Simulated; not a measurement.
Timings for C24H18: PBE, B3LYP and more

C24H18 has 42 atoms, and is taken here with a charge of −1 and with spin multiplicity 2. A run at the B3LYP-D4/def2-TZVP level (852 basis functions) needed 17 s, on one NVIDIA H100 GPU and 2 threads of an AMD EPYC 7R13 (Zen 3), building on an earlier run. Every run below took under a minute.

Neighbour distances: C–C 1.40 to 1.49 Å, C–H 1.10 Å. Single points, computed with an electronic-structure code. Settings: def2-TZVP (852 functions); unrestricted; no search from other starts; density fitting. Hardware for each run: one NVIDIA H100 GPU and 2 threads of an AMD EPYC 7R13 (Zen 3).

Method    Energy (hartree)  Wall time  Notes
PBE-D4    −924.60651        14 s       started from an earlier run
B3LYP-D4  −925.84400        17 s       started from an earlier run
PBE0-D4   −924.67361        24 s

No ratio to PBE-D4 is drawn for B3LYP-D4 or PBE0-D4, because of different settings or a start from an earlier run. The highest filled level lies above zero in at least one run, where the extra charge is then held only by the finite basis.

The B3LYP-D4 run was launched with:
    dft run in.yaml --threads 2 --pin off --events-out ev --progress --plain --max-ram 22528MiB --backend cuda --devices 0, --max-vram 18GiB

Each time is the wall time of a single run on a host shared with other jobs, which makes it rough. Other jobs may have used the GPU too. The times of the program are those of a development build of December 2026. Results belong to these settings; their convergence is not shown here.
